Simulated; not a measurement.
# How long does CCSD(T) take for CH4AlFTe?

CH4AlFTe (SMILES C[Te][AlH][F]) has 8 atoms, and is taken here as neutral and with spin multiplicity 1. A run at the CCSD(T)/def2-SVP level (92 basis functions) needed 27 s, on 1 thread of an AMD EPYC (Zen 3). Every run below took under a minute.

Neighbour distances include: Al–Te 2.51 Å, C–Te 2.20 Å, Al–F 1.67 Å, Al–H 1.58 Å. Single points, run with an electronic-structure code. Settings: core potential. Each run used 1 thread of an AMD EPYC (Zen 3).

| Method | Basis | Energy (hartree) | Correlation energy (hartree) | HOMO–LUMO gap (eV) | Dipole (D) | Wall time | Notes |
| --- | --- | --- | --- | --- | --- | --- | --- |
| PBE0 | def2-TZVPD (215 functions) | −650.73353 | – | 5.47 | 2.61 | 32 s | also forces |
| MP2 | def2-TZVPP (210 functions) | −649.70520 | −0.97226 | – | – | 20 s | 11 frozen orbitals |
| CCSD(T) | def2-SVP (92 functions) | −649.02357 | −0.56210 | – | – | 27 s | 11 frozen orbitals |

No ratio to PBE0/def2-TZVPD is drawn for MP2/def2-TZVPP or CCSD(T)/def2-SVP, since the runs differ in settings.

Another geometry was used too. Neighbour distances include: Al–Te 2.53 Å, C–Te 2.19 Å, Al–F 1.65 Å, Al–H 1.53 Å. Single point, computed with an electronic-structure code. Settings: def2-SVP (92 functions); no search from other starts; core potential. r²SCAN-D4 took 7.9 s on 1 thread of an AMD EPYC (Zen 3). Result: energy −650.71213 hartree.

The CCSD(T)/def2-SVP run was launched with `dft run input.yaml --threads 1 --pin off --max-ram 2610MiB --events-out events.jsonl --progress --plain --runs-dir runs`.

Times are wall-clock times, each measured once on a shared host, where other jobs can slow it. The times of the program are those of a development build of December 2026. Unless noted, its times include a search for a lower state from other starts. The results hold for the settings shown, and need not be converged.
